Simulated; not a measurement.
# How long does PBE0 take for LiSe2F?

LiSe2F (SMILES [F][Li]1[Se][Se]1) has 4 atoms, and is taken here as neutral and with spin multiplicity 3, which need not be its ground state. A run at the PBE0/def2-TZVPD level (171 basis functions) took 18 s, on 1 thread of an Arm Neoverse V1. Every run below took under a minute.

Neighbour distances: Se–Se 2.21 Å, Li–Se 2.58 to 2.86 Å, Li–F 1.61 Å. Single point with forces, computed with an electronic-structure code. Settings: def2-TZVPD (171 functions); unrestricted. PBE0 took 18 s on 1 thread of an Arm Neoverse V1. Result: energy −4909.91240 hartree, dipole 3.17 D.

Another geometry was used too. Neighbour distances: Se–Se 2.16 Å, Li–Se 2.71 Å, Li–F 1.52 Å. Single point, run with an electronic-structure code. Settings: def2-SVP (87 functions); unrestricted; no search from other starts. r²SCAN-D4 took 5.1 s on 1 thread of an Arm Neoverse V1. Result: energy −4909.80881 hartree.

The PBE0/def2-TZVPD run was launched with `dft run input.yaml --threads 1 --pin off --max-ram 2610MiB --events-out events.jsonl --progress --plain --runs-dir runs`.

Each time is the wall time of a single run on a shared host, where other jobs can slow it. The times of the program are those of a development build of December 2026. Unless noted, its times include a search for a lower state from other starts. Results belong to these settings; their convergence is not shown here.
